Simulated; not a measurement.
AlPCl3F3 at 11 levels of theory: results, times and hardware

AlPCl3F3 (SMILES F[P+](F)(F)[Al-]([Cl])([Cl])[Cl]) has 8 atoms, and is taken here as neutral and with spin multiplicity 1. A run at the CCSD(T)/def2-SVP level (132 basis functions) needed 27 s, on 4 threads of an Arm Neoverse N1. Every run below took under a minute.

Neighbour distances: Al–Cl 2.09 Å, Al–P 2.52 Å, P–F 1.54 Å. Single points, run with an electronic-structure code. Hardware for each run: 4 threads of an Arm Neoverse N1.

Method      Basis                       Energy (hartree)  Correlation energy (hartree)  HOMO–LUMO gap (eV)  Dipole (D)  Wall time  Notes
BLYP-D4     def2-TZVPP (303 functions)  −2264.44769       –                             5.34                –           6.0 s
revPBE-D4   def2-TZVPP (303 functions)  −2263.99092       –                             5.40                –           6.0 s
B97M-V      def2-TZVPP (303 functions)  −2263.84431       –                             5.99                –           23 s
r²SCAN-D4   def2-TZVPP (303 functions)  −2264.20254       –                             5.91                2.82        16 s       also forces
HSE06-D4    def2-TZVPP (303 functions)  −2263.43764       –                             6.86                –           16 s
PBE0-D4     def2-TZVPP (303 functions)  −2263.48513       –                             7.64                –           15 s
r²SCANh-D4  def2-TZVPP (303 functions)  −2264.17799       –                             6.75                –           22 s
PBE-QIDH    def2-TZVPP (303 functions)  −2263.02501       –                             –                   –           21 s       28 frozen orbitals
MP2         def2-TZVPP (303 functions)  −2261.54602       −1.52333                      –                   –           13 s       28 frozen orbitals
RPA@PBE     def2-TZVPP (303 functions)  −2262.28446       −2.37289                      –                   –           16 s       28 frozen orbitals
CCSD(T)     def2-SVP (132 functions)    −2260.11019       −1.18469                      –                   –           27 s       28 frozen orbitals

With matching settings and hardware, PBE-QIDH/def2-TZVPP took about 3.4 times as long as BLYP-D4/def2-TZVPP, MP2/def2-TZVPP about 2.2 times and RPA@PBE/def2-TZVPP about 2.7 times. No ratio to BLYP-D4/def2-TZVPP is drawn for r²SCAN-D4/def2-TZVPP or CCSD(T)/def2-SVP, since the runs differ in settings.

The CCSD(T)/def2-SVP run was launched with:
    dft run in.yaml --threads 4 --pin off --events-out ev --progress --plain --max-ram 11315MiB

Times are wall-clock times, each measured once on a shared host, where other jobs can slow it. The program was a development build of December 2026, and later builds may differ in speed. Unless noted, its times include a search for a lower state from other starts. The results hold for the settings shown, and need not be converged.
